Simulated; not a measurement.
# The cost of calculations on CoSi31

The system is a supercell of composition CoSi31 with a charge of −2 per cell. A run at the HSE06 level (32 atoms, 1×1×1 shifted k mesh) needed 39 s, on one NVIDIA H100 GPU and 2 threads of an AMD EPYC 7R13 (Zen 3), building on an earlier run. Every run below took under a minute.

Cell: 32 atoms, edges of 9.474 Å, angles of 109.5°, 20.46 Å³ per atom. Single points with forces, run with an electronic-structure code. Settings: a 1×1×1 shifted k mesh; spin-polarised; total moment held. Hardware for each run: one NVIDIA H100 GPU and 2 threads of an AMD EPYC 7R13 (Zen 3).

| Method | Basis | Gap (eV) | Largest force (eV/Å) | Net moment (μB) | Wall time | Notes |
| --- | --- | --- | --- | --- | --- | --- |
| LDA | PAW (an earlier set), 420 eV | 0.24 | 0.287 | 1.00 | 2.4 s |  |
| PBE | PAW (an earlier set), 550 eV | 0.32 | 0.009 | 1.00 | 5.9 s |  |
| r²SCAN | PAW (an earlier set), 500 eV | 0.37 | 0.097 | 1.00 | 4.3 s |  |
| HSE06 | PAW (an earlier set), 420 eV | – | 0.521 | – | 39 s | started from an earlier run; also populations, field gradients and analysis of states |

No ratio to PBE is drawn for r²SCAN or HSE06, since the runs differ in settings. At one k point in this cell, the results of HSE06 may be off.

Each time is the wall time of a single run on a shared host, where other jobs can slow it. Other jobs may have used the GPU too. The program was a development build of December 2026, and later builds may differ in speed. With spin, its times can include a search for a lower state. Gaps lie between the cell's highest filled and lowest empty level on the k mesh. The 1×1×1 mesh is coarse, and a denser one would cost more. Some runs may not have reached the lowest state. The results hold for the settings shown, and need not be converged.
